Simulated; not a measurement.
How long does r²SCAN take for ZnTeO4?

The system is a crystal of composition ZnTeO4. A run at the r²SCAN level (12 atoms, 6×6×6 k mesh) took 55 s, on 1 thread of an Intel Xeon 6975P-C (Granite Rapids). Every run below took under a minute.

Cell: 12 atoms, space group P2/c, edges of 4.779, 5.771 and 5.118 Å, angles of 90°, 95.2° and 90°, 11.71 Å³ per atom. Single points, computed with an electronic-structure code. Settings: a 6×6×6 k mesh; no spin polarisation. Each one ran with 1 thread of an Intel Xeon 6975P-C (Granite Rapids).

Method  Basis        Gap (eV)  Pressure (GPa)  Largest force (eV/Å)  Wall time  Notes
PBE     PAW, 420 eV  0.71      –               –                     58 s       started from an earlier run; also bands on a path
r²SCAN  PAW, 500 eV  1.19      −8.1            0.443                 55 s       also forces and stress

No ratio is drawn from the two times, since the runs differ in settings.

The r²SCAN run was launched with:
    dft run input.yaml --threads 1 --pin off --max-ram 2560MiB --backend cpu --events-out ev --progress --plain --runs-dir out

Times are wall-clock times, each measured once on a shared host, where other jobs can slow it. The program was a development build of December 2026, and later builds may differ in speed. Gaps are read on the k mesh, which can miss the band edges. The results hold for the settings shown, and need not be converged.
